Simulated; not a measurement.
# What BLYP and CCSD(T) cost for C3H6O2S

C3H6O2S (SMILES COC(=S)OC) has 12 atoms, and is taken here as neutral and with spin multiplicity 1. A run at the CCSD(T)/def2-TZVPP level (281 basis functions) needed 9.6 min, on 4 threads of an Arm Neoverse N1.

Neighbour distances: C–S 1.63 Å, C–O 1.32 to 1.43 Å, C–H 1.09 Å. Single points, run with an electronic-structure code. Hardware for each run: 4 threads of an Arm Neoverse N1.

| Method | Basis | Energy (hartree) | Correlation energy (hartree) | HOMO–LUMO gap (eV) | Dipole (D) | Wall time | Notes |
| --- | --- | --- | --- | --- | --- | --- | --- |
| BLYP-D4 | def2-TZVPP (281 functions) | −666.61422 | – | 3.73 | – | 4.1 s |  |
| revPBE-D4 | def2-TZVPP (281 functions) | −666.54928 | – | 3.81 | – | 4.0 s |  |
| B97M-V | def2-TZVPP (281 functions) | −666.52929 | – | 4.34 | – | 19 s |  |
| r²SCAN-D4 | def2-TZVPP (281 functions) | −666.50600 | – | 4.20 | 4.15 | 9.5 s | also forces |
| HSE06-D4 | def2-TZVPP (281 functions) | −666.21806 | – | 5.17 | – | 7.0 s |  |
| LC-ωPBE | def2-TZVPP (281 functions) | −666.38905 | – | 10.94 | – | 5.5 s |  |
| PBE0-D4 | def2-TZVPP (281 functions) | −666.23929 | – | 5.96 | – | 6.0 s |  |
| PBE-QIDH | def2-TZVPP (281 functions) | −666.10517 | – | – | – | 13 s | 10 frozen orbitals |
| MP2 | def2-QZVPP (535 functions) | −665.70352 | −1.22717 | – | – | 52 s | 10 frozen orbitals |
| RPA@PBE | def2-TZVPP (281 functions) | −666.20412 | −1.82732 | – | – | 12 s | 10 frozen orbitals |
| CCSD(T) | def2-TZVPP (281 functions) | −665.68441 | −1.23158 | – | – | 9.6 min | 10 frozen orbitals |

On like hardware and at like settings, PBE-QIDH/def2-TZVPP took about 3.0 times as long as BLYP-D4/def2-TZVPP, RPA@PBE/def2-TZVPP about 2.9 times and CCSD(T)/def2-TZVPP about 140 times. No ratio to BLYP-D4/def2-TZVPP is drawn for r²SCAN-D4/def2-TZVPP or MP2/def2-QZVPP, since the runs differ in settings.

The CCSD(T)/def2-TZVPP run was launched with `dft run in.yaml --threads 4 --pin off --events-out ev --progress --plain --max-ram 10444MiB`.

Each time is the wall time of a single run on a host shared with other jobs, which makes it rough. The times of the program are those of a development build of December 2026. Unless noted, its times include a search for a lower state from other starts. The results hold for the settings shown, and need not be converged.
